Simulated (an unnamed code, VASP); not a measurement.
# Timings for LaCu2Si2: PBE and HSE06

The system is a crystal of composition LaCu2Si2. A run at the HSE06 level (5 atoms, 3×3×3 k mesh) took 15 min in VASP, with 1 MPI rank on an Intel Xeon Platinum 8488C (Sapphire Rapids).

Starting cell: 5 atoms, space group I4/mmm, edges of 5.748 Å, angles of 137.7°, 137.7° and 61.3°, 16.98 Å³ per atom. Relaxation of cell and atoms, run with the unnamed code. Settings: plane waves to 420 eV with PAW; a 12×12×12 k mesh; no spin polarisation; PBE. Result: relaxed volume 17.23 Å³/atom, no gap.

Another cell: 5 atoms, space group I4/mmm, edges of 4.150, 4.150 and 5.915 Å, angles of 69.5°, 69.5° and 90°, 17.69 Å³ per atom. Single point with forces and stress, run with VASP 6.6.1. Settings: plane waves to 520 eV with PAW (Cu, La, Si); a 3×3×3 k mesh; no spin polarisation. HSE06 took 15 min with 1 MPI rank on an Intel Xeon Platinum 8488C (Sapphire Rapids). Result: no gap, pressure −3.0 GPa, largest force 0.476 eV/Å.

The time of HSE06 includes a first step with PBE, which took 18 s.

Each step of the HSE06 run was launched with `mpirun -np 1 vasp_std > vasp.out`.

Times are wall-clock times, each measured once on a shared host, where other jobs can slow it. The 3×3×3 mesh is coarse, and a denser one would cost more. The results hold for the settings shown, and need not be converged.
